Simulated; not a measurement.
GaH4O3Br at 2 levels of theory: results, times and hardware

GaH4O3Br has 9 atoms, and is taken here as neutral and with spin multiplicity 1. A geometry optimisation at the BHLYP-D4/def2-SVP level (126 basis functions) took 68 s, on 4 threads of an Arm Neoverse N1. Every run below took under five minutes.

Neighbour distances at the start: Ga–Br 2.38 Å, Ga–O 1.76 Å, O–H 0.95 to 0.96 Å. No bond of normal length joins GaH2O2Br and H2O, which come within 2.81 Å. Geometry optimisation, computed with an electronic-structure code. Settings: def2-SVP (126 functions). BHLYP-D4 took 68 s on 4 threads of an Arm Neoverse N1. Result: energy −4726.35626 hartree, dipole 2.51 D.

Neighbour distances at the start: Ga–Br 2.39 Å, Ga–O 1.79 to 1.80 Å, O–H 0.98 to 0.99 Å. No bond of normal length joins GaH2O2Br and H2O, which come within 2.75 Å. Geometry optimisation, run with an electronic-structure code. Settings: def2-SVP (126 functions). PBE-D4 took 42 s on 4 threads of an Arm Neoverse V2. Result: energy −4725.58080 hartree, dipole 3.29 D.

The BHLYP-D4 run was launched with:
    dft run input.yaml --threads 4 --pin off --max-ram 5120MiB --backend cpu --events-out ev --progress --plain --runs-dir out

Each time is the wall time of a single run on a host shared with other jobs, which makes it rough. The program was a development build of December 2026, and later builds may differ in speed. Unless noted, its times include a search for a lower state from other starts. The results hold for the settings shown, and need not be converged.
